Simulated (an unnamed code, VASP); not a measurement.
# The cost of calculations on LiLuF4

The system is a crystal of composition LiLuF4. A relaxation of cell and atoms at the r²SCAN+rVV10 level (12 atoms, 6×6×6 k mesh) took 1.8 min in the unnamed code, on 4 threads of an Arm Neoverse V1.

Starting cell: 12 atoms, space group I4_1/a, edges of 6.368, 6.368 and 5.119 Å, angles of 113.7°, 113.7° and 110.7°, 11.45 Å³ per atom. Relaxation of cell and atoms, run with the unnamed code. Further output: fields on a grid. Settings: plane waves to 500 eV with PAW; a 6×6×6 k mesh; no spin polarisation. r²SCAN+rVV10 took 1.8 min on 4 threads of an Arm Neoverse V1. Result: relaxed volume 11.28 Å³/atom, gap 7.96 eV.

The cell is the same as at the start above. Single point with forces, stress and fields on a grid, run with VASP 6.6.1. Settings: plane waves to 750 eV with PAW (F, Li_sv, Lu); a 6×6×6 k mesh; no spin polarisation; PBEsol. Result: gap 7.15 eV, pressure 0.4 GPa, largest force 0.059 eV/Å.

The r²SCAN+rVV10 run was launched with `dft run input.yaml --threads 4 --pin off --max-ram 4608MiB --backend cpu --events-out ev --progress --plain --runs-dir out`.

Times are wall-clock times, each measured once on a shared host, where other jobs can slow it. The times of the unnamed code are those of a development build of December 2026. Gaps are read on the k mesh, which can miss the band edges. The results hold for the settings shown, and need not be converged.
